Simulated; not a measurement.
# The cost of calculations on CHGeN

CHGeN has 4 atoms, and is taken here as neutral and with spin multiplicity 3, which need not be its ground state. A run at the CCSDT(Q)/cc-pVDZ level (60 basis functions) took 3.1 min, on 1 thread of an Intel Xeon at 2.5 GHz. Every run below took under five minutes.

Neighbour distances: Ge–C 1.88 Å, C–N 1.16 Å, Ge–H 1.54 Å. Single points, computed with an electronic-structure code. Settings: cc-pVDZ (60 functions). Hardware for each run: 1 thread of an Intel Xeon at 2.5 GHz.

| Method | Energy (hartree) | Correlation energy (hartree) | Wall time | Notes |
| --- | --- | --- | --- | --- |
| PBE | −2169.90434 | – | 4.5 s | unrestricted |
| r²SCAN | −2170.26982 | – | 11 s | unrestricted |
| HF | −2168.17450 | – | 14 s | unrestricted |
| B3LYP | −2170.37386 | – | 7.0 s | unrestricted |
| PBE0 | −2169.95818 | – | 8.0 s | unrestricted |
| ωB97M-V | −2170.18875 | – | 20 s | unrestricted |
| B2PLYP | −2169.82636 | – | 13 s | 16 frozen orbitals; unrestricted |
| RPA@PBE | −2168.67381 | −0.54246 | 8.0 s | 16 frozen orbitals; unrestricted |
| SC-NEVPT2(10,10) | −2168.49283 | – | 61 s | frozen core; restricted open-shell |
| CCSD(T) | −2168.53984 | −0.36534 | 33 s | 16 frozen orbitals; unrestricted |
| CCSDT(Q) | −2168.54248 | −0.36799 | 3.1 min | 16 frozen orbitals; unrestricted |

No ratio to PBE is drawn for the higher levels, because of different settings or searches for a lower state. CCSDT(Q) lies 2.64 millihartree below CCSD(T). A busy host probably lengthened several of these runs.

Another geometry was used too. Neighbour distances: Ge–C 1.88 Å, C–N 1.17 Å, Ge–H 1.48 Å. The geometry need not be a minimum. Single points, run with an electronic-structure code. Settings: cc-pVDZ (60 functions); unrestricted. Each one ran with 1 thread of an Intel Xeon at 2.5 GHz.

| Method | Energy (hartree) | Correlation energy (hartree) | Wall time | Notes |
| --- | --- | --- | --- | --- |
| PBE | −2169.90296 | – | 7.0 s |  |
| MP2 | −2168.49166 | −0.31894 | 14 s | 16 frozen orbitals; also forces |

No cost ratio is given, since the runs differ in settings. ⟨S²⟩ of the unrestricted determinant reaches 2.18, against 2.00 for a pure spin state. A busy host probably lengthened the runs of PBE and MP2.

The CCSDT(Q) run was launched with `dft run in.yaml --threads 1 --pin off --events-out ev --progress --plain --max-ram 2393MiB`.

Each time is the wall time of a single run on a host shared with other jobs, which makes it rough. The times of the program are those of a development build of December 2026. Unless noted, its times include a search for a lower state from other starts. Results belong to these settings; their convergence is not shown here.
